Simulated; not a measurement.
What HF and r²SCAN cost for CBrISi

CBrISi (SMILES BrC#[Si]I) has 4 atoms, and is taken here as neutral and with spin multiplicity 1. A run at the r²SCAN-D4/def2-SVP level (90 basis functions) needed 1.4 s, on 1 thread of an Intel Xeon 6975P-C (Granite Rapids). Every run below took under ten seconds.

Neighbour distances: Si–I 2.46 Å, C–Br 1.91 Å, Si–C 1.73 Å. Single points, run with an electronic-structure code. Each run used 1 thread of an Intel Xeon 6975P-C (Granite Rapids).

Method     Basis                    Energy (hartree)  Wall time  Notes
r²SCAN-D4  def2-SVP (90 functions)  −3198.95949       1.4 s      no search from other starts; core potential
HF         STO-3G (59 functions)    −9718.17477       0.62 s

No ratio is drawn from the two times, since the runs differ in settings.

The r²SCAN-D4/def2-SVP run was launched with:
    dft run input.yaml --threads 1 --pin off --max-ram 2610MiB --events-out events.jsonl --progress --plain --runs-dir runs

Each time is the wall time of a single run on a shared host, where other jobs can slow it. The times of the program are those of a development build of December 2026. Unless noted, its times include a search for a lower state from other starts. The results hold for the settings shown, and need not be converged.
